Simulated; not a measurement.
# What HF and r²SCAN cost for CHAlBBrCl

CHAlBBrCl (SMILES [Cl][Al-]1([Br])[B+][CH]1) has 6 atoms, and is taken here as neutral and with spin multiplicity 2. A run at the r²SCAN-D4/def2-SVP level (101 basis functions) took 3.3 s, on 2 threads of an Intel Xeon at 2.7 GHz.

Neighbour distances include: Al–Br 2.29 Å, Al–Cl 2.04 Å, Al–C 2.08 Å, Al–B 2.10 Å. Single points, computed with an electronic-structure code. Settings: unrestricted. Each one ran with 2 threads of an Intel Xeon at 2.7 GHz.

| Method | Basis | Energy (hartree) | Wall time | Notes |
| --- | --- | --- | --- | --- |
| r²SCAN-D4 | def2-SVP (101 functions) | −3339.67563 | 3.3 s | no search from other starts |
| HF | STO-3G (47 functions) | −3300.63088 | 1.6 s |  |

No cost ratio is given, since the runs differ in settings. ⟨S²⟩ of the unrestricted determinant reaches 1.03, against 0.75 for a pure spin state.

The r²SCAN-D4/def2-SVP run was launched with `dft run input.yaml --threads 2 --pin off --max-ram 4350MiB --events-out events.jsonl --progress --plain --runs-dir runs`.

Each time is the wall time of a single run on a shared host, where other jobs can slow it. The times of the program are those of a development build of December 2026. Unless noted, its times include a search for a lower state from other starts. The results hold for the settings shown, and need not be converged.
